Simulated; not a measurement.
# How long does CCSD(T) take for C4H5BrN2?

C4H5BrN2 (SMILES Nc1c[nH]c(Br)c1) has 12 atoms, and is taken here as neutral and with spin multiplicity 1. A run at the CCSD(T)/def2-SVP level (141 basis functions) needed 69 s, on 2 threads of an Arm Neoverse V2. Every run below took under five minutes.

Neighbour distances include: C–Br 1.88 Å, C–N 1.36 to 1.40 Å, C–C 1.38 to 1.43 Å, N–H 1.01 to 1.02 Å. Single points, run with an electronic-structure code. Each run used 2 threads of an Arm Neoverse V2.
- MP2 (def2-TZVPP, 304 functions; 15 frozen orbitals): 17 s; energy −2837.09470 hartree, correlation energy −1.32858 hartree
- CCSD(T) (def2-SVP, 141 functions; 15 frozen orbitals): 69 s; energy −2836.31609 hartree, correlation energy −1.16107 hartree

No ratio is drawn from the two times, since the runs differ in settings.

Another geometry was used too. Neighbour distances include: C–Br 1.88 Å, C–N 1.35 to 1.39 Å, C–C 1.37 to 1.42 Å, N–H 1.01 Å. Single point, run with an electronic-structure code. Settings: def2-SVP (141 functions); no search from other starts. r²SCAN-D4 took 3.9 s on 2 threads of an Arm Neoverse V2. Result: energy −2838.41571 hartree, HOMO–LUMO gap 4.12 eV.

The CCSD(T)/def2-SVP run was launched with `dft run input.yaml --threads 2 --pin off --max-ram 5220MiB --events-out events.jsonl --progress --plain --runs-dir runs`.

Times are wall-clock times, each measured once on a shared host, where other jobs can slow it. The times of the program are those of a development build of December 2026. Unless noted, its times include a search for a lower state from other starts. Results belong to these settings; their convergence is not shown here.
